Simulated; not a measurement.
# What PBE and BHLYP cost for C2H9GaN2

C2H9GaN2 has 14 atoms, and is taken here with a charge of +1 and with spin multiplicity 2. A run at the BHLYP/STO-3G level (47 basis functions) finished in 36 s, on 4 threads of an Arm Neoverse V2. Every run below took under a minute.

Neighbour distances include: Ga–N 1.82 Å, Ga–C 1.97 Å, C–C 1.53 Å, N–H 1.00 to 1.01 Å. Single points, run with an electronic-structure code. Settings: unrestricted. Each run used 4 threads of an Arm Neoverse V2.
- PBE (def2-TZVPP, 298 functions; also forces): 22 s; energy −2115.26822 hartree
- BHLYP (STO-3G, 47 functions): 36 s; energy −2090.79152 hartree

No cost ratio is given, since the runs differ in settings.

The BHLYP/STO-3G run was launched with `dft run in.yaml --threads 4 --pin off --events-out ev --progress --plain --max-ram 10444MiB`.

Each time is the wall time of a single run on a shared host, where other jobs can slow it. The program was a development build of December 2026, and later builds may differ in speed. Unless noted, its times include a search for a lower state from other starts. Results belong to these settings; their convergence is not shown here.
